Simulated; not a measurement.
# How long does CCSD(T) take for CAlN?

CAlN has 3 atoms, and is taken here as neutral and with spin multiplicity 3, which need not be its ground state. A run at the CCSD(T)/def2-QZVPP level (184 basis functions) took 2.2 min, on 4 threads of an Arm Neoverse V2. Every run below took under five minutes.

Neighbour distances: Al–N 1.74 Å, Al–C 1.90 Å. Single points, computed with an electronic-structure code.

| Method | Basis | Energy (hartree) | Correlation energy (hartree) | Dipole (D) | Wall time | Hardware | Notes |
| --- | --- | --- | --- | --- | --- | --- | --- |
| PBE | cc-pVTZ (94 functions) | −334.75827 | – | – | 39 s | 1 × NVIDIA H100 + 2 threads, AMD EPYC 7R13 (Zen 3) | unrestricted |
| B97M-V | cc-pVTZ (94 functions) | −334.94110 | – | – | 21 s | 1 × NVIDIA H100 + 2 threads, AMD EPYC 7R13 (Zen 3) | unrestricted |
| r²SCAN | cc-pVTZ (94 functions) | −334.93594 | – | 2.71 | 23 s | 1 × NVIDIA H100 + 2 threads, AMD EPYC 7R13 (Zen 3) | unrestricted; also forces |
| HF | cc-pVTZ (94 functions) | −334.02834 | – | – | 21 s | 1 thread, AMD EPYC 7R13 (Zen 3) | unrestricted |
| B3LYP | cc-pVTZ (94 functions) | −335.02337 | – | – | 17 s | 1 × NVIDIA H100 + 2 threads, AMD EPYC 7R13 (Zen 3) | unrestricted |
| PBE0 | cc-pVTZ (94 functions) | −334.77552 | – | 2.90 | 12 s | 1 × NVIDIA H100 + 2 threads, AMD EPYC 7R13 (Zen 3) | unrestricted; also forces |
| ωB97M-V | cc-pVTZ (94 functions) | −334.95550 | – | 3.25 | 32 s | 1 × NVIDIA H100 + 2 threads, AMD EPYC 7R13 (Zen 3) | unrestricted; also forces |
| B2PLYP | cc-pVTZ (94 functions) | −334.81471 | – | – | 16 s | 1 × NVIDIA H100 + 2 threads, AMD EPYC 7R13 (Zen 3) | 7 frozen orbitals; unrestricted |
| MP2 | cc-pVDZ (46 functions) | −334.19855 | −0.27423 | – | 7.5 s | 1 thread, Arm Neoverse V1 | 7 frozen orbitals; restricted open-shell; also forces |
| RPA@PBE | cc-pVTZ (94 functions) | −334.56433 | −0.59647 | – | 21 s | 1 × NVIDIA H100 + 2 threads, AMD EPYC 7R13 (Zen 3) | 7 frozen orbitals; unrestricted |
| CCSD(T) | def2-TZVPP (104 functions) | −334.38135 | −0.35148 | – | 39 s | 1 × NVIDIA H100 + 2 threads, AMD EPYC 7R13 (Zen 3) | 7 frozen orbitals; unrestricted |
| CCSD(T) | def2-QZVPP (184 functions) | −334.41248 | −0.37183 | – | 2.2 min | 4 threads, Arm Neoverse V2 | 7 frozen orbitals; unrestricted |

No ratio to PBE/cc-pVTZ is drawn for the higher levels, because of different hardware or settings or searches for a lower state. ⟨S²⟩ of the unrestricted determinant reaches 3.11, against 2.00 for a pure spin state. The T1 diagnostic reaches 0.055, so coupled cluster is less dependable here than usual.

Another geometry was used too. Neighbour distances: Al–N 1.78 Å, Al–C 1.91 Å. The geometry need not be a minimum. Single points, computed with an electronic-structure code. Settings: cc-pVDZ (46 functions); unrestricted. Each run used 1 thread of an Arm Neoverse V1.

| Method | Energy (hartree) | Correlation energy (hartree) | Wall time | Notes |
| --- | --- | --- | --- | --- |
| PBE | −334.72129 | – | 55 s |  |
| CCSDT(Q) | −334.29187 | −0.30258 | 3.2 min | 7 frozen orbitals |

No ratio is drawn from the two times, because of searches for a lower state. Some correlated runs don't start from the lowest Hartree–Fock determinant. ⟨S²⟩ of the unrestricted determinant reaches 3.36, against 2.00 for a pure spin state. The T1 diagnostic reaches 0.100, so coupled cluster is less dependable here than usual.

The CCSD(T)/def2-QZVPP run was launched with `dft run in.yaml --threads 4 --pin off --events-out ev --progress --plain --max-ram 9574MiB`.

Each time is the wall time of a single run on a shared host, where other jobs can slow it. Other jobs may have used the GPU too. The program was a development build of December 2026, and later builds may differ in speed. Unless noted, its times include a search for a lower state from other starts. The results hold for the settings shown, and need not be converged.
